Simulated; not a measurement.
# The cost of calculations on Zr7SiO15

The system is a supercell of composition Zr7SiO15 with a charge of +2 per cell. A run at the HSE06 level (23 atoms, 1×1×1 shifted k mesh) took 6.5 s, on 8 threads of an Intel Xeon Platinum 8488C (Sapphire Rapids). Every run below took under ten seconds.

Cell: 23 atoms, edges of 7.358 Å, angles of 121°, 121° and 88.2°, 12.05 Å³ per atom. Single points with forces, computed with an electronic-structure code. Settings: no spin polarisation. Each one ran with 8 threads of an Intel Xeon Platinum 8488C (Sapphire Rapids).

| Method | Basis | k mesh | Gap (eV) | Largest force (eV/Å) | Wall time |
| --- | --- | --- | --- | --- | --- |
| PBE | PAW (an earlier set), 420 eV | 2×2×2 shifted | 3.59 | 0.233 | 1.7 s |
| r²SCAN | PAW (an earlier set), 500 eV | 1×1×1 shifted | 4.25 | 0.387 | 1.6 s |
| HSE06 | PAW (an earlier set), 420 eV | 1×1×1 shifted | 5.37 | 0.469 | 6.5 s |

No ratio to PBE is drawn for r²SCAN or HSE06, since the runs differ in settings.

The HSE06 run was launched with `dft run input.yaml --threads 8 --pin off --max-ram 18841MiB --backend cpu --events-out ev --progress --plain --runs-dir out`.

Each time is the wall time of a single run on a host shared with other jobs, which makes it rough. The program was a development build of December 2026, and later builds may differ in speed. Gaps lie between the cell's highest filled and lowest empty level on the k mesh. The 1×1×1 mesh is coarse, and a denser one would cost more. The results hold for the settings shown, and need not be converged.
